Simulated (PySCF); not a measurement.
# What PBE and ωB97X cost for SmHO2

SmHO2 has 4 atoms, and is taken here as neutral and with spin multiplicity 1. A run at the ωB97X level (66 basis functions) needed 4.1 s in PySCF, on 2 threads of an Arm Neoverse V2, building on an earlier run. Every run below took under ten seconds.

Neighbour distances: Sm–O 1.86 to 2.11 Å, O–H 0.96 Å. Single points with forces, run with PySCF 2.14.0. Settings: Sm lcecp-1-SVP with ECP51, O def2-SVP, H def2-SVP (66 functions); density fitting; 5 f electrons in the core, outside the multiplicity; started from an earlier run. Each run used 2 threads of an Arm Neoverse V2.

| Method | Energy (hartree) | HOMO–LUMO gap (eV) | Dipole (D) | Wall time |
| --- | --- | --- | --- | --- |
| PBE | −185.58787 | 2.43 | 5.48 | 3.1 s |
| ωB97X | −185.67348 | 8.33 | 6.49 | 4.1 s |

No ratio is drawn from the two times, because of a start from an earlier run.

The ωB97X run was launched with `OMP_NUM_THREADS=2 python run.py`.

Each time is the wall time of a single run on a host shared with other jobs, which makes it rough. The results hold for the settings shown, and need not be converged.
